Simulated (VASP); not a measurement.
# What PBE and r²SCAN cost for Sc2SiF2

The system is a crystal of composition Sc2SiF2. A run at the r²SCAN level (10 atoms, 12×12×4 k mesh) finished in 32 min in VASP, with 1 MPI rank on an AMD EPYC (Zen 5).

Cell: 10 atoms, space group P6_3/mmc, edges of 3.737, 3.737 and 12.999 Å, angles of 90°, 90° and 120°, 15.72 Å³ per atom. Single points with forces and stress, run with VASP 6.6.1. Settings: a 12×12×4 k mesh; no spin polarisation.
- PBE (plane waves to 520 eV with PAW (F, Sc_sv, Si)): 9.2 min with 1 MPI rank on an Intel Xeon Platinum 8488C (Sapphire Rapids); no gap, pressure 0.1 GPa, largest force 0.019 eV/Å
- r²SCAN (plane waves to 660 eV with PAW (F, Sc_sv, Si)): 32 min with 1 MPI rank on an AMD EPYC (Zen 5); no gap, pressure −1.5 GPa, largest force 0.098 eV/Å

No ratio is drawn from the two times, since the runs differ in hardware and settings. The time of r²SCAN includes a first step with PBE, which took 9.0 min.

Each step of the r²SCAN run was launched with `mpirun -np 1 vasp_std > vasp.out`.

Each time is the wall time of a single run on a host shared with other jobs, which makes it rough. The results hold for the settings shown, and need not be converged.
